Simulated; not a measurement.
# The cost of calculations on B4H

B4H has 5 atoms, and is taken here with a charge of +1 and with spin multiplicity 1. A run at the CCSD(T)/def2-TZVPP level (138 basis functions) needed 3.5 s, on 4 threads of an Arm Neoverse V1, building on an earlier run. Every run below took under ten seconds.

Neighbour distances: B–B 1.51 to 1.60 Å, B–H 1.18 Å. Single points, run with an electronic-structure code. Settings: no search from other starts; started from an earlier run. Each one ran with 4 threads of an Arm Neoverse V1.
- PBE-D4 (def2-TZVP, 130 functions; also forces): 0.65 s; energy −99.29328 hartree, HOMO–LUMO gap 1.97 eV
- B97M-V (def2-TZVP, 130 functions): 1.8 s; energy −99.50925 hartree, HOMO–LUMO gap 2.44 eV
- r²SCAN-D4 (def2-TZVP, 130 functions): 1.1 s; energy −99.37927 hartree, HOMO–LUMO gap 2.32 eV
- PBE0-D4 (def2-TZVP, 130 functions): 0.75 s; energy −99.30099 hartree, HOMO–LUMO gap 3.84 eV
- r²SCAN0-D4 (def2-TZVP, 130 functions): 1.1 s; energy −99.36454 hartree, HOMO–LUMO gap 4.06 eV
- CCSD(T) (def2-TZVPP, 138 functions; 4 frozen orbitals): 3.5 s; energy −99.17547 hartree, correlation energy −0.39627 hartree

No ratio to PBE-D4/def2-TZVP is drawn for the higher levels, since the runs differ in settings.

The CCSD(T)/def2-TZVPP run was launched with `dft run in.yaml --threads 4 --pin off --events-out ev --progress --plain --max-ram 3916MiB`.

Each time is the wall time of a single run on a host shared with other jobs, which makes it rough. The program was a development build of December 2026, and later builds may differ in speed. The results hold for the settings shown, and need not be converged.
